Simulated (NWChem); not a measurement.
# C2H4NS at 2 levels of theory: results, times and hardware

C2H4NS (SMILES CSC=[N]) has 8 atoms, and is taken here as neutral and with spin multiplicity 2. A run at the PBE0/def2-SVP level (80 basis functions) needed 49 s in NWChem, on 1 thread of an Intel Xeon 6975P-C (Granite Rapids).

Neighbour distances: C–S 1.81 to 1.82 Å, C–N 1.21 Å, C–H 1.09 Å. Single points with forces, computed with NWChem 7.3.0. Settings: def2-SVP (80 functions); unrestricted. Each one ran with 1 thread of an Intel Xeon 6975P-C (Granite Rapids).

| Method | Energy (hartree) | Dipole (D) | Wall time |
| --- | --- | --- | --- |
| HF | −529.75892 | 3.92 | 18 s |
| PBE0 | −530.96034 | 3.90 | 49 s |

No cost ratio is given, since the runs differ in settings.

The PBE0 run was launched with `python run.py`.

Each time is the wall time of a single run on a shared host, where other jobs can slow it. Results belong to these settings; their convergence is not shown here.
